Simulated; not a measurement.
# How long does CCSD(T) take for C4H8O2S?

C4H8O2S (SMILES CCSCC(=O)O) has 15 atoms, and is taken here as neutral and with spin multiplicity 1. A run at the CCSD(T)/def2-SVP level (142 basis functions) finished in 34 s, on 4 threads of an Arm Neoverse V1. Every run below took under a minute.

Neighbour distances include: C–S 1.83 to 1.84 Å, C–O 1.21 to 1.34 Å, C–C 1.51 to 1.52 Å, O–H 0.97 Å. Single points, run with an electronic-structure code. Each one ran with 4 threads of an Arm Neoverse V1.

| Method | Basis | Energy (hartree) | Correlation energy (hartree) | Wall time | Notes |
| --- | --- | --- | --- | --- | --- |
| MP2 | def2-TZVPP (340 functions) | −704.86181 | −1.32096 | 11 s | 11 frozen orbitals |
| CCSD(T) | def2-SVP (142 functions) | −704.19393 | −1.14987 | 34 s | 11 frozen orbitals |

No cost ratio is given, since the runs differ in settings.

Another geometry was used too. Neighbour distances include: C–S 1.83 Å, C–O 1.20 to 1.33 Å, C–C 1.50 to 1.52 Å, O–H 0.97 Å. Single point, run with an electronic-structure code. Settings: def2-SVP (142 functions); no search from other starts. r²SCAN-D4 took 2.1 s on 4 threads of an Arm Neoverse V1. Result: energy −705.34978 hartree.

The CCSD(T)/def2-SVP run was launched with `dft run input.yaml --threads 4 --pin off --max-ram 7830MiB --events-out events.jsonl --progress --plain --runs-dir runs`.

Each time is the wall time of a single run on a shared host, where other jobs can slow it. The program was a development build of December 2026, and later builds may differ in speed. Unless noted, its times include a search for a lower state from other starts. The results hold for the settings shown, and need not be converged.
